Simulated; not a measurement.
VH2SCl5 at 9 levels of theory: results, times and hardware

VH2SCl5 has 9 atoms, and is taken here with a charge of −2 and with spin multiplicity 3, which need not be its ground state. A run at the RPA@PBE/def2-TZVPD level (342 basis functions) finished in 41 s, on 4 threads of an Intel Xeon Platinum 8375C (Ice Lake), building on an earlier run.

Neighbour distances: V–Cl 2.33 to 2.59 Å, V–S 2.78 Å, S–H 1.37 to 1.42 Å. Single points, run with an electronic-structure code. Settings: unrestricted; no search from other starts; started from an earlier run. Hardware for each run: 4 threads of an Intel Xeon Platinum 8375C (Ice Lake).

Method        Basis                       Energy (hartree)  Correlation energy (hartree)  Wall time  Notes
BLYP-D4       def2-TZVPD (342 functions)  −3644.87514       –                             45 s
PBE-D4        def2-TZVPD (342 functions)  −3643.50858       –                             31 s
r²SCAN-D4     def2-TZVPD (342 functions)  −3644.63859       –                             1.9 min    also forces
HF            STO-3G (74 functions)       −3600.59404       –                             4.0 s
CAM-B3LYP-D4  def2-TZVPD (342 functions)  −3644.95975       –                             1.7 min
PBE0-D4       def2-TZVPD (342 functions)  −3643.73125       –                             2.7 min
ωB97X-V       def2-TZVPD (342 functions)  −3644.28743       –                             2.4 min
MP2           def2-TZVPD (342 functions)  −3640.98977       −1.51568                      81 s       35 frozen orbitals
RPA@PBE       def2-TZVPD (342 functions)  −3641.83646       −2.54097                      41 s       35 frozen orbitals

No ratio to PBE-D4/def2-TZVPD is drawn for the higher levels, because of different settings or a start from an earlier run. The highest filled level lies above zero in at least one run, where the extra charge is then held only by the finite basis.

The RPA@PBE/def2-TZVPD run was launched with:
    dft run in.yaml --threads 4 --pin off --events-out ev --progress --plain --max-ram 8704MiB

Each time is the wall time of a single run on a host shared with other jobs, which makes it rough. The program was a development build of December 2026, and later builds may differ in speed. The results hold for the settings shown, and need not be converged.
